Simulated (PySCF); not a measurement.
# What B97-D and PBE0 cost for C5H3F2O

C5H3F2O (SMILES C#CC(C#[O+])C(F)F) has 11 atoms, and is taken here with a charge of +1 and with spin multiplicity 1. An NMR calculation at the PBE0/pcSseg-1 level (151 basis functions) finished in 11 s in PySCF, on 1 thread of an Intel Xeon 6975P-C (Granite Rapids). Every run below took under a minute.

Neighbour distances: C–F 1.32 to 1.33 Å, C–O 1.12 Å, C–C 1.20 to 1.60 Å, C–H 1.06 to 1.11 Å. NMR calculations, computed with PySCF 2.14.0 (with in-house routines). Settings: density fitting. Each one ran with 1 thread of an Intel Xeon 6975P-C (Granite Rapids).

| Method | Basis | Mean C shielding (ppm) | Mean H shielding (ppm) | HOMO–LUMO gap (eV) | Wall time | Notes |
| --- | --- | --- | --- | --- | --- | --- |
| B97-D | MINI (43 functions) | 147.5 | 23.10 | 2.50 | 4.0 s |  |
| PBE0 | pcSseg-1 (151 functions) | 92.3 | 26.13 | 5.42 | 11 s | also field gradients |
| ωB97X-D | IGLO-II (194 functions) | 96.8 | 26.68 | 9.51 | 16 s | continuum solvent, water |

No ratio to B97-D/MINI is drawn for PBE0/pcSseg-1 or ωB97X-D/IGLO-II, since the runs differ in settings.

Times are wall-clock times, each measured once on a shared host, where other jobs can slow it. Results belong to these settings; their convergence is not shown here.
